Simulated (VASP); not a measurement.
# CaZn15S16: results and run times by method

The system is a supercell of composition CaZn15S16. A run at the r²SCAN level (32 atoms, 3×3×2 k mesh) finished in 4.7 min in VASP, on one NVIDIA H100 GPU and 4 MPI ranks on an AMD EPYC 7R13 (Zen 3).

Cell: 32 atoms, edges of 7.645, 7.645 and 12.520 Å, angles of 90°, 90° and 120°, 19.81 Å³ per atom. Single points with forces and stress, run with VASP 6.6.1. Settings: a 3×3×2 k mesh; no spin polarisation.

| Method | Basis | Gap (eV) | Pressure (GPa) | Largest force (eV/Å) | Wall time | Hardware | Notes |
| --- | --- | --- | --- | --- | --- | --- | --- |
| PBE | PAW (Ca_sv, S, Zn), 520 eV | 2.20 | 3.7 | 0.026 | 28 min | 1 MPI rank, Intel Xeon Platinum 8259CL (Cascade Lake) |  |
| r²SCAN | PAW (Ca_sv, S, Zn), 440 eV | 2.75 | 1.3 | 0.119 | 4.7 min | 1 × NVIDIA H100 + 4 MPI ranks, AMD EPYC 7R13 (Zen 3) | also field gradients |

No ratio is drawn from the two times, since the runs differ in hardware and settings. The time of r²SCAN includes a first step with PBE, which took 2.3 min. A busy host probably lengthened the run of PBE.

Each step of the r²SCAN run was launched with `mpirun -np 4 vasp_std > vasp.out`.

Each time is the wall time of a single run on a shared host, where other jobs can slow it. Other jobs may have used the GPU too. Gaps lie between the cell's highest filled and lowest empty level on the k mesh. The results hold for the settings shown, and need not be converged.
